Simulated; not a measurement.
What BLYP and CCSD(T) cost for Al2H3SOF

Al2H3SOF (SMILES [OH][Al]([SH])[AlH][F]) has 8 atoms, and is taken here as neutral and with spin multiplicity 1. A run at the CCSD(T)/def2-TZVPP level (230 basis functions) finished in 2.5 min, on 2 threads of an Arm Neoverse V2.

Neighbour distances include: Al–S 2.19 Å, Al–Al 2.57 Å, Al–F 1.66 Å, Al–O 1.69 Å. Single points, computed with an electronic-structure code. Each one ran with 2 threads of an Arm Neoverse V2.

Method      Basis                       Energy (hartree)  Correlation energy (hartree)  HOMO–LUMO gap (eV)  Dipole (D)  Wall time  Notes
BLYP-D4     def2-TZVPP (230 functions)  −1060.21018       –                             3.28                –           3.3 s
revPBE-D4   def2-TZVPP (230 functions)  −1059.98205       –                             3.30                –           3.1 s
B97M-V      def2-TZVPP (230 functions)  −1059.93230       –                             3.47                –           14 s
r²SCAN-D4   def2-TZVPP (230 functions)  −1060.05271       –                             3.63                1.31        9.0 s      also forces
HSE06-D4    def2-TZVPP (230 functions)  −1059.64273       –                             4.27                –           6.0 s
PBE0-D4     def2-TZVPP (230 functions)  −1059.66990       –                             5.03                –           5.5 s
r²SCAN0-D4  def2-TZVPP (230 functions)  −1060.01374       –                             5.25                –           9.5 s
B2PLYP      def2-TZVPP (230 functions)  −1059.75365       –                             –                   –           8.0 s      17 frozen orbitals
MP2         def2-QZVPP (414 functions)  −1058.63146       −0.88630                      –                   –           26 s       17 frozen orbitals
RPA@PBE     def2-TZVPP (230 functions)  −1058.96061       −1.31618                      –                   –           7.5 s      17 frozen orbitals
CCSD(T)     def2-TZVPP (230 functions)  −1058.59073       −0.87982                      –                   –           2.5 min    17 frozen orbitals

At the same numerical settings on the same kind of machine, B2PLYP/def2-TZVPP took about 2.4 times as long as BLYP-D4/def2-TZVPP, RPA@PBE/def2-TZVPP about 2.3 times and CCSD(T)/def2-TZVPP about 45 times. No ratio to BLYP-D4/def2-TZVPP is drawn for r²SCAN-D4/def2-TZVPP or MP2/def2-QZVPP, since the runs differ in settings.

The CCSD(T)/def2-TZVPP run was launched with:
    dft run in.yaml --threads 2 --pin off --events-out ev --progress --plain --max-ram 4352MiB

Times are wall-clock times, each measured once on a shared host, where other jobs can slow it. The times of the program are those of a development build of December 2026. Unless noted, its times include a search for a lower state from other starts. The results hold for the settings shown, and need not be converged.
